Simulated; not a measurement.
The cost of calculations on BNH5O2F

BNH5O2F has 10 atoms, and is taken here as neutral and with spin multiplicity 1. A geometry optimisation at the r²SCANh-D4/def2-SVP level (95 basis functions) needed 28 s, on 4 threads of an Arm Neoverse V2. Every run below took under a minute.

Neighbour distances at the start include: B–O 1.36 Å, B–N 1.50 Å, F–H 0.93 Å, O–H 0.96 Å. No bond of normal length joins BNH4O2 and HF, which come within 2.25 Å. Geometry optimisation, run with an electronic-structure code. Settings: def2-SVP (95 functions). r²SCANh-D4 took 28 s on 4 threads of an Arm Neoverse V2. Result: energy −332.62904 hartree, dipole 2.15 D.

Neighbour distances at the start include: B–O 1.37 Å, B–N 1.49 Å, F–H 0.93 Å, O–H 0.96 Å. No bond of normal length joins BNH4O2 and HF, which come within 2.25 Å. Geometry optimisation, computed with an electronic-structure code. Settings: def2-SVP (95 functions). r²SCAN took 18 s on 2 threads of an AMD EPYC 7R32 (Zen 2). Result: energy −332.63848 hartree, dipole 3.22 D.

The r²SCANh-D4 run was launched with:
    dft run input.yaml --threads 4 --pin off --max-ram 5120MiB --backend cpu --events-out ev --progress --plain --runs-dir out

Each time is the wall time of a single run on a host shared with other jobs, which makes it rough. The program was a development build of December 2026, and later builds may differ in speed. Unless noted, its times include a search for a lower state from other starts. The results hold for the settings shown, and need not be converged.
